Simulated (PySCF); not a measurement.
C4H3ClS2 at 2 levels of theory: results, times and hardware

C4H3ClS2 (SMILES Sc1sccc1Cl) has 10 atoms, and is taken here as neutral and with spin multiplicity 1. An NMR calculation at the LC-ωPBE/pcSseg-1 level (155 basis functions) needed 18 s in PySCF, on 1 thread of an Arm Neoverse V1. Every run below took under a minute.

Neighbour distances include: C–Cl 1.72 Å, C–S 1.72 to 1.75 Å, C–C 1.35 to 1.42 Å, S–H 1.33 Å. NMR calculations, computed with PySCF 2.14.0 (with in-house routines). Settings: pcSseg-1 (155 functions); density fitting. Hardware for each run: 1 thread of an Arm Neoverse V1.

Method   Mean C shielding (ppm)  Mean H shielding (ppm)  HOMO–LUMO gap (eV)  Wall time  Notes
LC-ωPBE  52.0                    25.25                   10.17               18 s       continuum solvent, dimethylsulfoxide
ωB97X-D  51.8                    25.39                   9.07                19 s       continuum solvent, acetonitrile

No ratio is drawn from the two times, since the runs differ in settings.

Each time is the wall time of a single run on a host shared with other jobs, which makes it rough. The results hold for the settings shown, and need not be converged.
